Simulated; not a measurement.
# How long does HSE06 take for KNbO3?

The system is a crystal of composition KNbO3. A run at the HSE06 level (5 atoms, 4×4×4 k mesh) took 32 s, on one NVIDIA H100 GPU and 2 threads of an AMD EPYC 7R13 (Zen 3). Every run below took under ten minutes.

Cell: 5 atoms, space group Amm2, edges of 3.966, 4.051 and 4.051 Å, angles of 89.7°, 90° and 90°, 13.01 Å³ per atom. Single points with bands on a path, run with an electronic-structure code. Settings: no spin polarisation.
- PBE (plane waves to 420 eV with PAW; 6×6×6 mesh; also Wannier functions): 8.1 s on 2 threads of an AMD EPYC 7R13 (Zen 3); gap 2.12 eV
- r²SCAN (plane waves to 500 eV with PAW; 6×6×6 mesh; also Wannier functions): 13 s on 2 threads of an AMD EPYC 7R13 (Zen 3); gap 2.50 eV
- HSE06 (plane waves to 420 eV with PAW; 4×4×4 mesh; also forces, stress and fields on a grid): 32 s on one NVIDIA H100 GPU and 2 threads of an AMD EPYC 7R13 (Zen 3); gap 3.42 eV, pressure −2.0 GPa, largest force 0.397 eV/Å

No ratio to PBE is drawn for r²SCAN or HSE06, since the runs differ in hardware or settings.

Starting cell: 5 atoms, space group Pm, edges of 4.021, 3.992 and 4.050 Å, angles of 90°, 90.1° and 90°, 13.00 Å³ per atom. Relaxations of cell and atoms, run with an electronic-structure code. Settings: an 8×8×8 k mesh; no spin polarisation. Each one ran with 1 thread of an Arm Neoverse V2.
- PBE (plane waves to 420 eV with PAW): 5.3 min; relaxed volume 13.45 Å³/atom, gap 2.24 eV
- r²SCAN (plane waves to 500 eV with PAW; also fields on a grid): 9.5 min; relaxed volume 13.02 Å³/atom, gap 2.50 eV

No ratio is drawn from the two times, since the runs differ in settings.

The r²SCAN (relaxation) run was launched with `dft run input.yaml --threads 1 --pin off --max-ram 2560MiB --backend cpu --events-out ev --progress --plain --runs-dir out`.

Times are wall-clock times, each measured once on a shared host, where other jobs can slow it. Other jobs may have used the GPU too. The times of the program are those of a development build of December 2026. Gaps are read on the k mesh, which can miss the band edges. The results hold for the settings shown, and need not be converged.
